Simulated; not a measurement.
How long does CCSD(T) take for C6H7BS?

C6H7BS (SMILES C=CC1=CC=CB1S) has 15 atoms, and is taken here as neutral and with spin multiplicity 1. A run at the CCSD(T)/def2-SVP level (151 basis functions) needed 1.8 min, on 2 threads of an Intel Xeon at 2.5 GHz (Skylake/Cascade Lake).

Neighbour distances include: B–S 1.78 Å, C–C 1.35 to 1.49 Å, B–C 1.57 to 1.60 Å, S–H 1.35 Å. Single points, run with an electronic-structure code. Hardware for each run: 2 threads of an Intel Xeon at 2.5 GHz (Skylake/Cascade Lake).

Method   Basis                       Energy (hartree)  Correlation energy (hartree)  Wall time  Notes
MP2      def2-TZVPP (357 functions)  −654.78824        −1.21513                      61 s       12 frozen orbitals
CCSD(T)  def2-SVP (151 functions)    −654.26583        −1.10577                      1.8 min    12 frozen orbitals

No cost ratio is given, since the runs differ in settings.

Another geometry was used too. Neighbour distances include: B–S 1.76 Å, C–C 1.33 to 1.46 Å, B–C 1.57 to 1.59 Å, S–H 1.33 Å. Single point, computed with an electronic-structure code. Settings: def2-SVP (151 functions); no search from other starts. r²SCAN-D4 took 6.3 s on 2 threads of an Intel Xeon at 2.5 GHz (Skylake/Cascade Lake). Result: energy −655.36880 hartree, HOMO–LUMO gap 1.93 eV.

The CCSD(T)/def2-SVP run was launched with:
    dft run input.yaml --threads 2 --pin off --max-ram 5220MiB --events-out events.jsonl --progress --plain --runs-dir runs

Times are wall-clock times, each measured once on a shared host, where other jobs can slow it. The program was a development build of December 2026, and later builds may differ in speed. Unless noted, its times include a search for a lower state from other starts. Results belong to these settings; their convergence is not shown here.
